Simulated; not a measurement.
# C2H2OZn: results and run times by method

C2H2OZn has 6 atoms, and is taken here as neutral and with spin multiplicity 1. A run at the r²SCAN-D4/def2-SVP level (83 basis functions) finished in 3.3 s, on 2 threads of an Intel Xeon at 2.5 GHz (Skylake/Cascade Lake).

Neighbour distances: Zn–C 2.20 Å, C–O 1.19 Å, C–C 1.31 Å, C–H 1.07 to 1.08 Å. Single points, computed with an electronic-structure code. Each run used 2 threads of an Intel Xeon at 2.5 GHz (Skylake/Cascade Lake).

| Method | Basis | Energy (hartree) | Wall time | Notes |
| --- | --- | --- | --- | --- |
| r²SCAN-D4 | def2-SVP (83 functions) | −1931.49622 | 3.3 s | no search from other starts |
| HF | STO-3G (35 functions) | −1906.88101 | 7.5 s |  |

No cost ratio is given, since the runs differ in settings.

The r²SCAN-D4/def2-SVP run was launched with `dft run input.yaml --threads 2 --pin off --max-ram 4350MiB --events-out events.jsonl --progress --plain --runs-dir runs`.

Each time is the wall time of a single run on a host shared with other jobs, which makes it rough. The times of the program are those of a development build of December 2026. Unless noted, its times include a search for a lower state from other starts. Results belong to these settings; their convergence is not shown here.
